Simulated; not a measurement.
# Timings for C5H3BrO2: r²SCAN, CCSD(T) and more

C5H3BrO2 (SMILES O=c1cccc(Br)o1) has 11 atoms, and is taken here as neutral and with spin multiplicity 1. A run at the CCSD(T)/def2-SVP level (145 basis functions) finished in 37 s, on 4 threads of an Arm Neoverse V2. Every run below took under a minute.

Neighbour distances: C–Br 1.89 Å, C–O 1.20 to 1.48 Å, C–C 1.37 to 1.44 Å, C–H 1.10 Å. Single points, computed with an electronic-structure code. Each run used 4 threads of an Arm Neoverse V2.
- MP2 (def2-TZVPP, 307 functions; 16 frozen orbitals): 8.1 s; energy −2914.83963 hartree, correlation energy −1.51287 hartree
- CCSD(T) (def2-SVP, 145 functions; 16 frozen orbitals): 37 s; energy −2913.92315 hartree, correlation energy −1.30812 hartree

No ratio is drawn from the two times, since the runs differ in settings.

Another geometry was used too. Neighbour distances: C–Br 1.89 Å, C–O 1.20 to 1.41 Å, C–C 1.35 to 1.44 Å, C–H 1.07 to 1.08 Å. Single point, computed with an electronic-structure code. Settings: def2-SVP (145 functions); no search from other starts. r²SCAN-D4 took 1.8 s on 4 threads of an Arm Neoverse V2. Result: energy −2916.17093 hartree.

The CCSD(T)/def2-SVP run was launched with `dft run input.yaml --threads 4 --pin off --max-ram 7830MiB --events-out events.jsonl --progress --plain --runs-dir runs`.

Times are wall-clock times, each measured once on a shared host, where other jobs can slow it. The program was a development build of December 2026, and later builds may differ in speed. Unless noted, its times include a search for a lower state from other starts. Results belong to these settings; their convergence is not shown here.
